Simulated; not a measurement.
# The cost of calculations on CH5B2

CH5B2 has 8 atoms, and is taken here as neutral and with spin multiplicity 2. A run at the CCSD(T)/def2-TZVPP level (163 basis functions) needed 47 s, on 2 threads of an Arm Neoverse V2. Every run below took under a minute.

Neighbour distances: B–C 1.54 Å, B–B 1.49 Å, C–H 1.09 Å, B–H 1.18 to 1.32 Å. Single points, computed with an electronic-structure code. Settings: def2-TZVPP (163 functions); unrestricted. Hardware for each run: 2 threads of an Arm Neoverse V2.

| Method | Energy (hartree) | Correlation energy (hartree) | Wall time | Notes |
| --- | --- | --- | --- | --- |
| PBE-D4 | −90.60887 | – | 1.9 s |  |
| r²SCAN-D4 | −90.69530 | – | 3.9 s |  |
| B3LYP-D4 | −90.77599 | – | 2.4 s |  |
| PBE0-D4 | −90.63164 | – | 2.2 s |  |
| ωB97M-V | −90.69148 | – | 6.5 s |  |
| CCSD(T) | −90.51521 | −0.42210 | 47 s | 3 frozen orbitals |

No ratio to PBE-D4 is drawn for the higher levels, because of different settings or searches for a lower state.

The CCSD(T) run was launched with `dft run in.yaml --threads 2 --pin off --events-out ev --progress --plain --max-ram 4352MiB`.

Each time is the wall time of a single run on a shared host, where other jobs can slow it. The times of the program are those of a development build of December 2026. Unless noted, its times include a search for a lower state from other starts. The results hold for the settings shown, and need not be converged.
